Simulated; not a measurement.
How long does r²SCAN take for BSi2H3O?

BSi2H3O (SMILES B1O[SiH2][Si]1) has 7 atoms, and is taken here as neutral and with spin multiplicity 1. A run at the r²SCAN-D4/def2-SVP level (79 basis functions) took 1.4 s, on 2 threads of an Arm Neoverse V1. Every run below took under ten seconds.

Neighbour distances include: Si–Si 2.34 Å, Si–O 1.74 Å, B–Si 2.02 Å, B–O 1.33 Å. Single points, computed with an electronic-structure code. Each one ran with 2 threads of an Arm Neoverse V1.

Method     Basis                    Energy (hartree)  Wall time  Notes
r²SCAN-D4  def2-SVP (79 functions)  −680.44666        1.4 s      no search from other starts
HF         STO-3G (31 functions)    −671.12933        0.12 s

No ratio is drawn from the two times, since the runs differ in settings.

The r²SCAN-D4/def2-SVP run was launched with:
    dft run input.yaml --threads 2 --pin off --max-ram 4350MiB --events-out events.jsonl --progress --plain --runs-dir runs

Each time is the wall time of a single run on a shared host, where other jobs can slow it. The program was a development build of December 2026, and later builds may differ in speed. Unless noted, its times include a search for a lower state from other starts. The results hold for the settings shown, and need not be converged.
